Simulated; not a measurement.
# NaNi2O3: results and run times by method

The system is a crystal of composition NaNi2O3. A run at the r²SCAN level (6 atoms, 12×12×6 k mesh) needed 33 s, on 1 thread of an Arm Neoverse V1.

Cell: 6 atoms, space group P-3m1, edges of 3.009, 3.009 and 7.720 Å, angles of 90°, 90° and 120°, 10.09 Å³ per atom. Single points with forces and stress, run with an electronic-structure code. Settings: a 12×12×6 k mesh; no spin polarisation.

| Method | Basis | Gap (eV) | Pressure (GPa) | Largest force (eV/Å) | Wall time | Hardware | Notes |
| --- | --- | --- | --- | --- | --- | --- | --- |
| PBE+U | PAW, 420 eV | none | −5.5 | 0.624 | 20 s | 1 thread, Arm Neoverse V2 | U = 6.2 eV on Ni |
| r²SCAN | PAW, 500 eV | none | −12.9 | 1.082 | 33 s | 1 thread, Arm Neoverse V1 |  |

No cost ratio is given, since the runs differ in hardware and settings. The forces show that the atoms are well away from equilibrium.

The r²SCAN run was launched with `dft run input.yaml --threads 1 --pin off --max-ram 2560MiB --backend cpu --events-out ev --progress --plain --runs-dir out`.

Times are wall-clock times, each measured once on a shared host, where other jobs can slow it. The times of the program are those of a development build of December 2026. Results belong to these settings; their convergence is not shown here.
